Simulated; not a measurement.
# Timings for CH5GeNZn: HF and r²SCAN

CH5GeNZn (SMILES [CH2]1[NH+]2[ZnH-][GeH]12) has 9 atoms, and is taken here as neutral and with spin multiplicity 1. A run at the r²SCAN-D4/def2-SVP level (116 basis functions) finished in 1.3 s, on 2 threads of an Intel Xeon 6975P-C (Granite Rapids).

Neighbour distances include: Zn–Ge 2.47 Å, Ge–N 2.27 Å, Ge–C 1.99 Å, Zn–N 1.94 Å. Single points, computed with an electronic-structure code. Each one ran with 2 threads of an Intel Xeon 6975P-C (Granite Rapids).

| Method | Basis | Energy (hartree) | HOMO–LUMO gap (eV) | Wall time | Notes |
| --- | --- | --- | --- | --- | --- |
| r²SCAN-D4 | def2-SVP (116 functions) | −3951.56508 | 3.50 | 1.3 s | no search from other starts |
| HF | STO-3G (51 functions) | −3902.96896 | – | 1.7 s |  |

No cost ratio is given, since the runs differ in settings.

The r²SCAN-D4/def2-SVP run was launched with `dft run input.yaml --threads 2 --pin off --max-ram 4350MiB --events-out events.jsonl --progress --plain --runs-dir runs`.

Each time is the wall time of a single run on a host shared with other jobs, which makes it rough. The program was a development build of December 2026, and later builds may differ in speed. Unless noted, its times include a search for a lower state from other starts. Results belong to these settings; their convergence is not shown here.
